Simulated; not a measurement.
Timings for B2SiH5F: HF and r²SCAN

B2SiH5F (SMILES B[SiH+][BH2-]F) has 9 atoms, and is taken here as neutral and with spin multiplicity 1. A run at the r²SCAN-D4/def2-SVP level (85 basis functions) took 1.3 s, on 2 threads of an Arm Neoverse V1. Every run below took under ten seconds.

Neighbour distances: B–Si 1.91 to 2.03 Å, B–F 1.41 Å, Si–H 1.48 Å, B–H 1.17 to 1.20 Å. Single points, run with an electronic-structure code. Each one ran with 2 threads of an Arm Neoverse V1.

Method     Basis                    Energy (hartree)  Wall time  Notes
r²SCAN-D4  def2-SVP (85 functions)  −441.64964        1.3 s      no search from other starts
HF         STO-3G (29 functions)    −435.22543        0.12 s

No cost ratio is given, since the runs differ in settings.

The r²SCAN-D4/def2-SVP run was launched with:
    dft run input.yaml --threads 2 --pin off --max-ram 4350MiB --events-out events.jsonl --progress --plain --runs-dir runs

Each time is the wall time of a single run on a host shared with other jobs, which makes it rough. The times of the program are those of a development build of December 2026. Unless noted, its times include a search for a lower state from other starts. Results belong to these settings; their convergence is not shown here.
